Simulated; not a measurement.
# The cost of calculations on CH5AsN2Si

CH5AsN2Si has 10 atoms, and is taken here with a charge of −1 and with spin multiplicity 2. A run at the RPA@r²SCAN/aug-cc-pVTZ level (362 basis functions) finished in 2.7 min, on 4 threads of an Intel Xeon Platinum 8259CL (Cascade Lake). Every run below took under five minutes.

Neighbour distances include: Si–As 2.82 Å, As–N 1.86 Å, C–As 2.04 Å, Si–N 1.72 Å. Single point, run with an electronic-structure code. Settings: aug-cc-pVTZ (362 functions); restricted open-shell; density fitting. RPA@r²SCAN (no frozen orbitals) took 2.7 min on 4 threads of an Intel Xeon Platinum 8259CL (Cascade Lake). Result: energy −2674.54485 hartree, correlation energy −1.72798 hartree.

Another geometry was used too. Neighbour distances include: As–N 2.13 Å, C–As 1.68 Å, Si–N 1.80 Å, Si–C 2.08 Å. No bond of normal length joins CH4AsN2Si and H, which come within 1.43 Å. The geometry need not be a minimum. Single point, computed with an electronic-structure code. Settings: ANO-RCC-VTZP (237 functions); unrestricted; scalar-relativistic. B97M-V took 1.8 min on 4 threads of an Intel Xeon Platinum 8259CL (Cascade Lake). Result: energy −2700.86711 hartree.

The RPA@r²SCAN/aug-cc-pVTZ run was launched with `dft run in.yaml --threads 4 --pin off --events-out ev --progress --plain --max-ram 10444MiB`.

Each time is the wall time of a single run on a shared host, where other jobs can slow it. The program was a development build of December 2026, and later builds may differ in speed. Unless noted, its times include a search for a lower state from other starts. The results hold for the settings shown, and need not be converged.
